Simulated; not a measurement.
How long does HSE06 take for TlGaS2?

The system is a crystal of composition TlGaS2. A run at the HSE06 level (4 atoms, 4×4×4 k mesh) needed 33 s, on 2 threads of an Arm Neoverse V1. Every run below took under a minute.

Cell: 4 atoms, space group P4/mmm, edges of 4.018, 4.018 and 5.332 Å, angles of 90°, 21.52 Å³ per atom. Single points with forces and stress, run with an electronic-structure code. Settings: no spin polarisation. Each one ran with 2 threads of an Arm Neoverse V1.

Method  Basis        k mesh  Gap (eV)  Pressure (GPa)  Wall time  Notes
PBE     PAW, 420 eV  6×6×6   none      2.0             4.8 s      also bands on a path
r²SCAN  PAW, 500 eV  6×6×6   none      0.2             7.9 s      also bands on a path and fields on a grid
HSE06   PAW, 420 eV  4×4×4   none      −0.7            33 s       also fields on a grid

No ratio to PBE is drawn for r²SCAN or HSE06, since the runs differ in settings.

Starting cell: 4 atoms, space group P4/mmm, edges of 4.015, 4.015 and 5.489 Å, angles of 90°, 22.12 Å³ per atom. Relaxation of cell and atoms, run with an electronic-structure code. Settings: plane waves to 500 eV with PAW; a 6×6×4 k mesh; no spin polarisation. r²SCAN took 26 s on 2 threads of an Arm Neoverse V1. Result: relaxed volume 21.52 Å³/atom, no gap.

The HSE06 run was launched with:
    dft run input.yaml --threads 2 --pin off --max-ram 2211MiB --backend cpu --events-out ev --progress --plain --runs-dir out

Times are wall-clock times, each measured once on a shared host, where other jobs can slow it. The program was a development build of December 2026, and later builds may differ in speed. The results hold for the settings shown, and need not be converged.
